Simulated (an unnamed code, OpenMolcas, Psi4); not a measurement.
GaSiH4OF at 15 levels of theory: results, times and hardware

GaSiH4OF has 8 atoms, and is taken here with a charge of +1 and with spin multiplicity 2. A run at the CCSD(T)/def2-TZVPP level (208 basis functions) finished in 11 s in the unnamed code, on one NVIDIA H100 GPU and 2 threads of an AMD EPYC 7R13 (Zen 3).

Neighbour distances include: Ga–F 1.75 Å, Ga–O 1.76 Å, Si–O 1.64 Å, Ga–H 1.54 Å. Single points, computed with the unnamed code. Settings: unrestricted.

Method     Basis                       Energy (hartree)  Correlation energy (hartree)  Wall time  Hardware                                            Notes
PBE-D4     def2-TZVPP (208 functions)  −2391.00142       –                             34 s       2 threads, AMD EPYC 7R13 (Zen 3)
r²SCAN-D4  def2-TZVPP (208 functions)  −2391.50342       –                             65 s       2 threads, AMD EPYC 7R13 (Zen 3)
B3LYP-D4   def2-TZVPP (208 functions)  −2391.69387       –                             60 s       2 threads, AMD EPYC 7R13 (Zen 3)
PBE0-D4    def2-TZVPP (208 functions)  −2391.05494       –                             53 s       2 threads, AMD EPYC 7R13 (Zen 3)
ωB97M-V    def2-TZVPP (208 functions)  −2391.42236       –                             2.3 min    2 threads, AMD EPYC 7R13 (Zen 3)
B2PLYP     def2-TZVPP (208 functions)  −2391.01831       –                             61 s       2 threads, AMD EPYC 7R13 (Zen 3)                    16 frozen orbitals
MP2        def2-QZVPP (393 functions)  −2389.77049       −1.07033                      21 s       1 × NVIDIA H100 + 2 threads, AMD EPYC 7R13 (Zen 3)  16 frozen orbitals
CCSD(T)    def2-TZVPP (208 functions)  −2389.48723       −0.84682                      11 s       1 × NVIDIA H100 + 2 threads, AMD EPYC 7R13 (Zen 3)  16 frozen orbitals

No ratio to PBE-D4/def2-TZVPP is drawn for the higher levels, because of different hardware or settings or searches for a lower state. The T1 diagnostic reaches 0.054, so coupled cluster is less dependable here than usual.

Neighbour distances include: Ga–F 1.75 Å, Ga–O 1.76 Å, Si–O 1.64 Å, Ga–H 1.54 Å. Single points, computed with Psi4 1.11. Settings: 6-31G* (86 functions); unrestricted.

Method  Energy (hartree)  Hardware                                             Notes
BLYP    −2391.25675       1 thread, Intel Xeon 6975P-C (Granite Rapids)
M06-L   −2391.14035       1 thread, AMD EPYC 7R43 (Zen 3)                      also forces
HF      −2388.22674       1 thread, Intel Xeon Platinum 8259CL (Cascade Lake)  also forces
PBE0    −2390.64507       1 thread, AMD EPYC 7R43 (Zen 3)                      also forces
B2PLYP  −2390.56033       1 thread, Intel Xeon 6975P-C (Granite Rapids)        16 frozen orbitals; density fitting for correlation

The geometry is the same as just above. Single points, run with OpenMolcas 26.06. Settings: 6-31G* (86 functions). Hardware for each run: 1 thread of an Intel Xeon Platinum 8259CL (Cascade Lake).

Method   Energy (hartree)  Notes
PBE      −2390.58889       unrestricted
r²SCAN   −2391.08866       unrestricted
HF       −2388.22208       unrestricted
B3LYP    −2391.27295       unrestricted
CCSD(T)  −2388.89267       16 frozen orbitals; restricted open-shell

The CCSD(T)/def2-TZVPP run was launched with:
    dft run in.yaml --threads 2 --pin off --events-out ev --progress --plain --max-ram 32768MiB --backend cuda --devices 0, --max-vram 18GiB

Each time is the wall time of a single run on a shared host, where other jobs can slow it. Other jobs may have used the GPU too. The unnamed code was a development build of December 2026, and later builds may differ in speed. Unless noted, its times include a search for a lower state from other starts. The results hold for the settings shown, and need not be converged.
